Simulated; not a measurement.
# AlSiH4OF at 2 levels of theory: results, times and hardware

AlSiH4OF (SMILES [F][AlH2-][O+]=[SiH2]) has 8 atoms, and is taken here as neutral and with spin multiplicity 1. A run at the r²SCAN-D4/def2-SVP level (84 basis functions) took 1.4 s, on 2 threads of an Arm Neoverse V1. Every run below took under ten seconds.

Neighbour distances include: Al–F 1.66 Å, Si–O 1.52 Å, Al–O 1.90 Å, Si–H 1.45 Å. Single points, run with an electronic-structure code. Each run used 2 threads of an Arm Neoverse V1.
- r²SCAN-D4 (def2-SVP, 84 functions; no search from other starts): 1.4 s; energy −709.02358 hartree
- HF (STO-3G, 32 functions): 0.12 s; energy −698.81575 hartree

No ratio is drawn from the two times, since the runs differ in settings.

The r²SCAN-D4/def2-SVP run was launched with `dft run input.yaml --threads 2 --pin off --max-ram 4350MiB --events-out events.jsonl --progress --plain --runs-dir runs`.

Times are wall-clock times, each measured once on a host shared with other jobs, which makes it rough. The program was a development build of December 2026, and later builds may differ in speed. Unless noted, its times include a search for a lower state from other starts. Results belong to these settings; their convergence is not shown here.
